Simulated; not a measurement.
# How long does CCSD(T) take for C2H2ClNS?

C2H2ClNS (SMILES N=C=C(S)Cl) has 7 atoms, and is taken here as neutral and with spin multiplicity 1. A run at the CCSD(T)/def2-TZVPP level (205 basis functions) finished in 1.7 min, on 2 threads of an Arm Neoverse V1.

Neighbour distances include: C–Cl 1.74 Å, C–S 1.74 Å, C–N 1.21 Å, C–C 1.31 Å. Single points, run with an electronic-structure code. Each one ran with 2 threads of an Arm Neoverse V1.

| Method | Basis | Energy (hartree) | Correlation energy (hartree) | HOMO–LUMO gap (eV) | Dipole (D) | Wall time | Notes |
| --- | --- | --- | --- | --- | --- | --- | --- |
| LDA | def2-TZVPP (205 functions) | −986.58333 | – | 3.31 | – | 1.5 s |  |
| revPBE-D4 | def2-TZVPP (205 functions) | −990.41297 | – | 3.46 | – | 2.6 s |  |
| B97M-V | def2-TZVPP (205 functions) | −990.34949 | – | 4.08 | – | 11 s |  |
| r²SCAN-D4 | def2-TZVPP (205 functions) | −990.44696 | – | 3.81 | 1.26 | 6.0 s | also forces |
| HSE06-D4 | def2-TZVPP (205 functions) | −990.11521 | – | 4.85 | – | 4.2 s |  |
| PBE0-D4 | def2-TZVPP (205 functions) | −990.13713 | – | 5.63 | – | 4.0 s |  |
| ωB97X-V | def2-TZVPP (205 functions) | −990.40166 | – | 10.18 | – | 10 s |  |
| PBE-QIDH | def2-TZVPP (205 functions) | −989.93317 | – | – | – | 7.5 s | 13 frozen orbitals |
| MP2 | def2-QZVPP (371 functions) | −989.35149 | −0.93588 | – | – | 22 s | 13 frozen orbitals |
| RPA@PBE | def2-TZVPP (205 functions) | −989.71477 | −1.38976 | – | – | 6.0 s | 13 frozen orbitals |
| CCSD(T) | def2-TZVPP (205 functions) | −989.33556 | −0.94952 | – | – | 1.7 min | 13 frozen orbitals |

With matching settings and hardware, PBE-QIDH/def2-TZVPP took about 5.0 times as long as LDA/def2-TZVPP, RPA@PBE/def2-TZVPP about 4.0 times and CCSD(T)/def2-TZVPP about 69 times. No ratio to LDA/def2-TZVPP is drawn for r²SCAN-D4/def2-TZVPP or MP2/def2-QZVPP, since the runs differ in settings.

The CCSD(T)/def2-TZVPP run was launched with `dft run in.yaml --threads 2 --pin off --events-out ev --progress --plain --max-ram 4352MiB`.

Times are wall-clock times, each measured once on a host shared with other jobs, which makes it rough. The times of the program are those of a development build of December 2026. Unless noted, its times include a search for a lower state from other starts. Results belong to these settings; their convergence is not shown here.
